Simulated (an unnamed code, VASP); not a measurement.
# TiGe2N4: results and run times by method

The system is a crystal of composition TiGe2N4. A relaxation of cell and atoms at the r²SCAN+rVV10 level (7 atoms, 8×8×8 k mesh) took 52 s in the unnamed code, on 4 threads of an Arm Neoverse V2.

Starting cell: 7 atoms, space group R-3m, edges of 10.089 Å, angles of 17.4°, 11.42 Å³ per atom. Relaxation of cell and atoms, computed with the unnamed code. Further output: fields on a grid. Settings: plane waves to 500 eV with PAW; an 8×8×8 k mesh; no spin polarisation. r²SCAN+rVV10 took 52 s on 4 threads of an Arm Neoverse V2. Result: relaxed volume 11.21 Å³/atom, gap 1.19 eV.

The cell is the same as at the start above. Single point with forces, stress and fields on a grid, computed with VASP 6.6.1. Settings: plane waves to 600 eV with PAW (Ge_d, N, Ti_sv); an 8×8×8 k mesh; no spin polarisation. PBEsol result: gap 0.80 eV, pressure −0.4 GPa, largest force 0.044 eV/Å.

The r²SCAN+rVV10 run was launched with `dft run input.yaml --threads 4 --pin off --max-ram 4608MiB --backend cpu --events-out ev --progress --plain --runs-dir out`.

Each time is the wall time of a single run on a host shared with other jobs, which makes it rough. The unnamed code was a development build of December 2026, and later builds may differ in speed. Gaps are read on the k mesh, which can miss the band edges. The results hold for the settings shown, and need not be converged.
